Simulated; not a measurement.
What PBE and CCSD(T) cost for H3TeSO

H3TeSO (SMILES S[OH+][TeH]) has 6 atoms, and is taken here with a charge of +1 and with spin multiplicity 1. A run at the CCSD(T)/def2-TZVPP level (165 basis functions) needed 42 s, on 2 threads of an Arm Neoverse V2. Every run below took under a minute.

Neighbour distances include: Te–O 2.10 Å, S–O 1.72 Å, Te–H 1.66 Å, S–H 1.35 Å. Single points, computed with an electronic-structure code. Settings: def2-TZVPP (165 functions); core potential. Each run used 2 threads of an Arm Neoverse V2.

Method     Energy (hartree)  Correlation energy (hartree)  HOMO–LUMO gap (eV)  Wall time  Notes
PBE-D4     −742.69118        –                             –                   1.6 s
r²SCAN-D4  −742.97812        –                             –                   3.0 s
B3LYP-D4   −743.06082        –                             –                   2.0 s
PBE0-D4    −742.73492        –                             3.27                1.9 s
ωB97M-V    −742.86846        –                             –                   7.5 s
CCSD(T)    −741.76374        −0.89936                      –                   42 s       10 frozen orbitals

With matching settings and hardware, r²SCAN-D4 took about 1.8 times as long as PBE-D4, ωB97M-V about 4.7 times and CCSD(T) about 26 times.

The CCSD(T) run was launched with:
    dft run in.yaml --threads 2 --pin off --events-out ev --progress --plain --max-ram 4352MiB

Each time is the wall time of a single run on a shared host, where other jobs can slow it. The program was a development build of December 2026, and later builds may differ in speed. Unless noted, its times include a search for a lower state from other starts. Results belong to these settings; their convergence is not shown here.
